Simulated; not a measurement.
Timings for C6H3NO2: r²SCAN, CCSD(T) and more

C6H3NO2 (SMILES N#Cc1ccoc1C=O) has 12 atoms, and is taken here as neutral and with spin multiplicity 1. A run at the CCSD(T)/def2-SVP level (141 basis functions) finished in 87 s, on 2 threads of an Intel Xeon at 2.5 GHz (Skylake/Cascade Lake). Every run below took under five minutes.

Neighbour distances: C–O 1.22 to 1.36 Å, C–N 1.17 Å, C–C 1.38 to 1.46 Å, C–H 1.09 to 1.13 Å. Single points, computed with an electronic-structure code. Hardware for each run: 2 threads of an Intel Xeon at 2.5 GHz (Skylake/Cascade Lake).

Method   Basis                       Energy (hartree)  Correlation energy (hartree)  Wall time  Notes
MP2      def2-TZVPP (321 functions)  −434.80889        −1.57387                      48 s       9 frozen orbitals
CCSD(T)  def2-SVP (141 functions)    −434.10190        −1.36569                      87 s       9 frozen orbitals

No cost ratio is given, since the runs differ in settings.

Another geometry was used too. Neighbour distances: C–O 1.20 to 1.35 Å, C–N 1.15 Å, C–C 1.37 to 1.46 Å, C–H 1.07 to 1.11 Å. Single point, run with an electronic-structure code. Settings: def2-SVP (141 functions); no search from other starts. r²SCAN-D4 took 5.7 s on 2 threads of an Intel Xeon at 2.5 GHz (Skylake/Cascade Lake). Result: energy −435.02995 hartree, HOMO–LUMO gap 3.19 eV.

The CCSD(T)/def2-SVP run was launched with:
    dft run input.yaml --threads 2 --pin off --max-ram 5220MiB --events-out events.jsonl --progress --plain --runs-dir runs

Each time is the wall time of a single run on a host shared with other jobs, which makes it rough. The times of the program are those of a development build of December 2026. Unless noted, its times include a search for a lower state from other starts. Results belong to these settings; their convergence is not shown here.
